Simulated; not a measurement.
# What PBE and PBE0 cost for Al4Te6

Al4Te6 has 10 atoms, and is taken here as neutral and with spin multiplicity 1. A run at the PBE0-D4/def2-SVP level (228 basis functions) took 44 s, on 4 threads of an Arm Neoverse V1. Every run below took under a minute.

Neighbour distances: Al–Te 2.58 to 2.62 Å, Al–Al 2.74 to 2.84 Å. Single points, run with an electronic-structure code. Settings: def2-SVP (228 functions); no search from other starts; core potential. Each run used 4 threads of an Arm Neoverse V1.

| Method | Energy (hartree) | HOMO–LUMO gap (eV) | Wall time | Notes |
| --- | --- | --- | --- | --- |
| PBE-D4 | −2577.45080 | – | 14 s | started from an earlier run |
| PBE0-D4 | −2577.62748 | 0.61 | 44 s |  |

No ratio is drawn from the two times, since the runs differ in settings.

The PBE0-D4 run was launched with `dft run in.yaml --threads 4 --pin off --events-out ev --progress --plain --max-ram 6963MiB`.

Each time is the wall time of a single run on a host shared with other jobs, which makes it rough. The program was a development build of December 2026, and later builds may differ in speed. Results belong to these settings; their convergence is not shown here.
